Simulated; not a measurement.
# C2H5ClGe at 2 levels of theory: results, times and hardware

C2H5ClGe (SMILES C1[CH2][GeH-][Cl+]1) has 9 atoms, and is taken here as neutral and with spin multiplicity 1. A run at the r²SCAN-D4/def2-SVP level (103 basis functions) took 3.9 s, on 2 threads of an Arm Neoverse N1. Every run below took under ten seconds.

Neighbour distances include: Ge–Cl 2.57 Å, Ge–C 2.07 Å, C–Cl 1.79 Å, C–C 1.51 Å. Single points, computed with an electronic-structure code. Hardware for each run: 2 threads of an Arm Neoverse N1.

| Method | Basis | Energy (hartree) | Wall time | Notes |
| --- | --- | --- | --- | --- |
| r²SCAN-D4 | def2-SVP (103 functions) | −2615.83236 | 3.9 s | no search from other starts |
| HF | STO-3G (42 functions) | −2583.99635 | 0.32 s |  |

No cost ratio is given, since the runs differ in settings.

The r²SCAN-D4/def2-SVP run was launched with `dft run input.yaml --threads 2 --pin off --max-ram 4350MiB --events-out events.jsonl --progress --plain --runs-dir runs`.

Each time is the wall time of a single run on a shared host, where other jobs can slow it. The program was a development build of December 2026, and later builds may differ in speed. Unless noted, its times include a search for a lower state from other starts. The results hold for the settings shown, and need not be converged.
